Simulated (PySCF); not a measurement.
C4H8GeO2 at 2 levels of theory: results, times and hardware

C4H8GeO2 (SMILES C#[C][GeH]([O]C)[O]C) has 15 atoms, and is taken here as neutral and with spin multiplicity 1. An NMR calculation at the PBE0/pcSseg-1 level (183 basis functions) finished in 25 s in PySCF, on 1 thread of an Arm Neoverse V1. Every run below took under five minutes.

Neighbour distances include: Ge–O 1.74 to 1.76 Å, Ge–C 1.91 Å, C–O 1.41 to 1.42 Å, C–C 1.20 Å. NMR calculations with field gradients, run with PySCF 2.14.0 (with in-house routines). Settings: density fitting. Each one ran with 1 thread of an Arm Neoverse V1.

Method  Basis                        Mean C shielding (ppm)  Mean H shielding (ppm)  HOMO–LUMO gap (eV)  Wall time
PBE0    pcSseg-1 (183 functions)     112.8                   27.86                   7.71                25 s
X3LYP   aug-cc-pVDZ (246 functions)  126.8                   27.94                   7.20                67 s

No cost ratio is given, since the runs differ in settings.

Each time is the wall time of a single run on a host shared with other jobs, which makes it rough. The results hold for the settings shown, and need not be converged.
